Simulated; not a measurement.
How long does full CI take for GaAs?

GaAs has 2 atoms, and is taken here as neutral and with spin multiplicity 1. A run at the full CI/cc-pVDZ level (54 basis functions) finished in 12 s, on one NVIDIA H100 GPU and 2 threads of an AMD EPYC 7R13 (Zen 3). Every run below took under a minute.

Neighbour distances: Ga–As 1.75 Å. The geometry need not be a minimum. Single points, computed with an electronic-structure code. Settings: cc-pVDZ (54 functions).

Method          Energy (hartree)  Correlation energy (hartree)  Dipole (D)  Wall time  Hardware                                            Notes
PBE             −4159.86127       –                             –           4.3 s      1 thread, AMD EPYC 7R13 (Zen 3)                     unrestricted
r²SCAN          −4160.46233       –                             2.04        16 s       1 thread, AMD EPYC 7R13 (Zen 3)                     unrestricted; also forces
HF              −4157.19340       –                             –           7.5 s      1 thread, AMD EPYC 7R13 (Zen 3)                     unrestricted
B3LYP           −4160.57420       –                             –           3.3 s      1 thread, AMD EPYC 7R13 (Zen 3)                     unrestricted
PBE0            −4159.95838       –                             –           1.2 s      1 thread, AMD EPYC 7R13 (Zen 3)
ωB97M-V         −4160.25484       –                             2.45        11 s       1 thread, AMD EPYC 7R13 (Zen 3)                     unrestricted; also forces
B2PLYP          −4159.64387       –                             –           7.0 s      1 thread, AMD EPYC 7R13 (Zen 3)                     28 frozen orbitals; unrestricted
RPA@PBE         −4157.41249       −0.25874                      –           8.5 s      1 thread, AMD EPYC 7R13 (Zen 3)                     28 frozen orbitals; unrestricted
MRCISD+Q(2,2)   −4157.36110       –                             –           3.8 s      1 thread, AMD EPYC 7R13 (Zen 3)                     frozen core
SC-NEVPT2(2,2)  −4157.33924       –                             –           3.9 s      1 thread, AMD EPYC 7R13 (Zen 3)                     frozen core
CCSD(T)         −4157.36291       −0.18007                      –           2.4 s      1 thread, AMD EPYC 7R13 (Zen 3)                     28 frozen orbitals; also forces
BCCD(T)         −4157.36281       −0.17997                      –           1.8 s      1 thread, AMD EPYC 7R13 (Zen 3)                     28 frozen orbitals
CCSDT(Q)        −4157.36460       −0.18175                      –           3.3 s      1 thread, AMD EPYC 7R13 (Zen 3)                     28 frozen orbitals
CCSDTQ          −4157.36449       −0.18164                      –           10 s       1 × NVIDIA H100 + 2 threads, AMD EPYC 7R13 (Zen 3)  28 frozen orbitals
full CI         −4157.36456       –                             –           12 s       1 × NVIDIA H100 + 2 threads, AMD EPYC 7R13 (Zen 3)  28 frozen orbitals

With matching settings and hardware, SC-NEVPT2(2,2) took about 3.2 times as long as PBE0, BCCD(T) about 1.5 times and CCSDT(Q) about 2.8 times. No ratio to PBE0 is drawn for some of the others, since the runs differ in hardware or settings. ⟨S²⟩ of the unrestricted determinant reaches 0.85, against 0.00 for a pure spin state. CCSDTQ lies 1.58 millihartree below CCSD(T).

Another geometry was used too. Neighbour distances: Ga–As 2.33 Å. Single points, run with an electronic-structure code. Hardware for each run: 1 thread of an Arm Neoverse V1.

Method  Basis                      Energy (hartree)  Correlation energy (hartree)  Wall time  Notes
PBE     cc-pVTZ (86 functions)     −4160.13270       –                             37 s       unrestricted
MP2     def2-mTZVP (72 functions)  −4157.49848       −0.12540                      12 s       28 frozen orbitals

No cost ratio is given, since the runs differ in settings. ⟨S²⟩ of the unrestricted determinant reaches 1.01, against 0.00 for a pure spin state.

The full CI/cc-pVDZ run was launched with:
    dft run in.yaml --threads 2 --pin off --events-out ev --progress --plain --max-ram 24576MiB --backend cuda --devices 0, --max-vram 18GiB

Times are wall-clock times, each measured once on a shared host, where other jobs can slow it. Other jobs may have used the GPU too. The program was a development build of December 2026, and later builds may differ in speed. Unless noted, its times include a search for a lower state from other starts. The results hold for the settings shown, and need not be converged.
